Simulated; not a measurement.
In7Al9N16 at 2 levels of theory: results, times and hardware

The system is a periodic cell of composition In7Al9N16. A run at the HSE06 level (96 atoms, 1×1×1 k mesh) took 9.8 min, on 7 threads of an Arm Neoverse V2. Every run below took under ten minutes.

Cell: 96 atoms, space group P1, edges of 9.860, 11.411 and 10.624 Å, angles of 90°, 12.45 Å³ per atom. Single point with forces, populations and analysis of states, computed with an electronic-structure code. Settings: plane waves to 420 eV with PAW; a 1×1×1 k mesh; no spin polarisation. HSE06 took 9.8 min on 7 threads of an Arm Neoverse V2. Result: gap 2.72 eV, largest force 0.175 eV/Å.

Starting cell: 96 atoms, space group P1, edges of 9.900, 11.431 and 10.610 Å, angles of 90°, 12.51 Å³ per atom. Relaxation of the atoms and part of the cell, run with an electronic-structure code. Further output: populations. Settings: plane waves to 420 eV with PAW; a 1×1×1 shifted k mesh; no spin polarisation; symmetry off. PBEsol took 7.2 min on 7 threads of an Arm Neoverse V2. Result: relaxed volume 12.45 Å³/atom, gap 2.43 eV.

A busy host probably lengthened the run of PBEsol.

The HSE06 run was launched with:
    dft run in.yaml --threads 7 --pin off --max-ram 26600MiB --runs-dir r --events-out ev --progress --plain

Times are wall-clock times, each measured once on a host shared with other jobs, which makes it rough. The times of the program are those of a development build of December 2026. Gaps are read on the k mesh, which can miss the band edges. The results hold for the settings shown, and need not be converged.
